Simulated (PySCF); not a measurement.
# B2P2H7Br: results and run times by method

B2P2H7Br has 12 atoms, and is taken here as neutral and with spin multiplicity 1. A TDDFT calculation at the PBE0/def2-SVPD level (185 basis functions) finished in 29 s in PySCF, on 1 thread of an Arm Neoverse V2.

Neighbour distances include: B–Br 1.97 Å, P–P 2.67 Å, B–P 1.95 to 1.97 Å, P–H 1.39 Å. TDDFT calculations with polarisability, run with PySCF 2.14.0 (with in-house routines). Settings: density fitting.

| Method | Basis | Lowest singlet excitation (eV) | HOMO–LUMO gap (eV) | Wall time | Hardware | Notes |
| --- | --- | --- | --- | --- | --- | --- |
| BLYP | ANO-RCC-VDZP (126 functions) | 4.52 | 4.43 | 53 s | 1 thread, Intel Xeon Platinum 8259CL (Cascade Lake) | 1 singlet and 5 triplets |
| PBE0 | def2-SVPD (185 functions) | 5.34 | 6.50 | 29 s | 1 thread, Arm Neoverse V2 | 6 singlets and 2 triplets; also fields on a grid |

No cost ratio is given, since the runs differ in hardware and settings.

Each time is the wall time of a single run on a shared host, where other jobs can slow it. The results hold for the settings shown, and need not be converged.
